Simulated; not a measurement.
# La2Cl6: results and run times by method

La2Cl6 has 8 atoms, and is taken here with a charge of +1 and with spin multiplicity 2. A run at the PBE0-D4/def2-TZVP level (302 basis functions) finished in 2.8 min, on 4 threads of an Arm Neoverse V2.

Neighbour distances: La–La 3.38 Å, La–Cl 2.61 to 2.87 Å. Single points, computed with an electronic-structure code. Settings: def2-TZVP (302 functions); unrestricted; no search from other starts; core potential. Each one ran with 4 threads of an Arm Neoverse V2.

| Method | Energy (hartree) | Wall time | Notes |
| --- | --- | --- | --- |
| PBE-D4 | −2823.60641 | 2.8 min | started from an earlier run |
| r²SCAN-D4 | −2824.54226 | 6.9 min | started from an earlier run |
| PBE0-D4 | −2823.76563 | 2.8 min |  |

No ratio to PBE-D4 is drawn for r²SCAN-D4 or PBE0-D4, because of different settings or a start from an earlier run.

The PBE0-D4 run was launched with `dft run in.yaml --threads 4 --pin off --events-out ev --progress --plain --max-ram 6963MiB`.

Times are wall-clock times, each measured once on a shared host, where other jobs can slow it. The program was a development build of December 2026, and later builds may differ in speed. The results hold for the settings shown, and need not be converged.
